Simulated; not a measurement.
# What r²SCAN and CCSD(T) cost for C3H9NSi2

C3H9NSi2 (SMILES C#C[SiH2]N[SiH2]C) has 15 atoms, and is taken here as neutral and with spin multiplicity 1. A run at the CCSD(T)/def2-SVP level (137 basis functions) took 73 s, on 2 threads of an AMD EPYC (Zen 3). Every run below took under five minutes.

Neighbour distances include: Si–N 1.74 to 1.75 Å, Si–C 1.85 to 1.88 Å, C–C 1.22 Å, Si–H 1.49 to 1.50 Å. Single points, run with an electronic-structure code. Hardware for each run: 2 threads of an AMD EPYC (Zen 3).

| Method | Basis | Energy (hartree) | Correlation energy (hartree) | Wall time | Notes |
| --- | --- | --- | --- | --- | --- |
| MP2 | def2-TZVPP (334 functions) | −752.20267 | −0.93756 | 46 s | 14 frozen orbitals |
| CCSD(T) | def2-SVP (137 functions) | −751.71063 | −0.85481 | 73 s | 14 frozen orbitals |

No cost ratio is given, since the runs differ in settings.

Another geometry was used too. Neighbour distances include: Si–N 1.73 to 1.74 Å, Si–C 1.85 to 1.89 Å, C–C 1.20 Å, Si–H 1.47 Å. Single point, run with an electronic-structure code. Settings: def2-SVP (137 functions); no search from other starts. r²SCAN-D4 took 9.3 s on 2 threads of an AMD EPYC (Zen 3). Result: energy −752.98803 hartree, HOMO–LUMO gap 5.41 eV.

The CCSD(T)/def2-SVP run was launched with `dft run input.yaml --threads 2 --pin off --max-ram 5220MiB --events-out events.jsonl --progress --plain --runs-dir runs`.

Each time is the wall time of a single run on a shared host, where other jobs can slow it. The times of the program are those of a development build of December 2026. Unless noted, its times include a search for a lower state from other starts. Results belong to these settings; their convergence is not shown here.
